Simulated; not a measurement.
# BaCaTi2O6 at 5 levels of theory: results, times and hardware

The system is a crystal of composition BaCaTi2O6. A run at the HSE06 level (10 atoms, 4×2×4 k mesh) needed 2.0 min, on one NVIDIA H100 GPU and 2 threads of an AMD EPYC 7R13 (Zen 3). Every run below took under five minutes.

Cell: 10 atoms, space group Pmm2, edges of 3.888, 7.772 and 4.100 Å, angles of 90°, 12.39 Å³ per atom. Single points with forces, stress and bands on a path, run with an electronic-structure code. Settings: no spin polarisation.

| Method | Basis | k mesh | Gap (eV) | Pressure (GPa) | Largest force (eV/Å) | Wall time | Hardware | Notes |
| --- | --- | --- | --- | --- | --- | --- | --- | --- |
| PBE | PAW, 420 eV | 6×4×6 | 2.06 | 3.6 | 0.119 | 23 s | 2 threads, AMD EPYC 7R13 (Zen 3) |  |
| r²SCAN | PAW, 500 eV | 6×4×6 | 2.44 | 0.0 | 0.004 | 28 s | 2 threads, AMD EPYC 7R13 (Zen 3) |  |
| HSE06 | PAW, 420 eV | 4×2×4 | 3.55 | −1.7 | 0.312 | 2.0 min | 1 × NVIDIA H100 + 2 threads, AMD EPYC 7R13 (Zen 3) |  |
| PBE0 | PAW, 420 eV | 4×2×4 | 4.30 | −1.8 | 0.319 | 35 s | 1 × NVIDIA H100 + 2 threads, AMD EPYC 7R13 (Zen 3) | also fields on a grid |

No ratio to PBE is drawn for r²SCAN, HSE06 or PBE0, since the runs differ in hardware or settings.

Starting cell: 10 atoms, space group Pmm2, edges of 3.862, 7.750 and 4.363 Å, angles of 90°, 13.06 Å³ per atom. Relaxations of cell and atoms, run with an electronic-structure code. Settings: a 6×4×6 k mesh; no spin polarisation. Each one ran with 2 threads of an AMD EPYC 7R13 (Zen 3).

| Method | Basis | Relaxed volume (Å³/atom) | Gap (eV) | Wall time | Notes |
| --- | --- | --- | --- | --- | --- |
| PBEsol | PAW, 420 eV | 12.16 | 2.02 | 4.4 min | also fields on a grid |
| r²SCAN | PAW, 500 eV | 12.39 | 2.44 | 4.5 min |  |

No cost ratio is given, since the runs differ in settings.

The r²SCAN (relaxation) run was launched with `dft run input.yaml --threads 2 --pin off --max-ram 29491MiB --backend cpu --events-out ev --progress --plain --runs-dir out`.

Each time is the wall time of a single run on a shared host, where other jobs can slow it. Other jobs may have used the GPU too. The times of the program are those of a development build of December 2026. Gaps are read on the k mesh, which can miss the band edges. The results hold for the settings shown, and need not be converged.
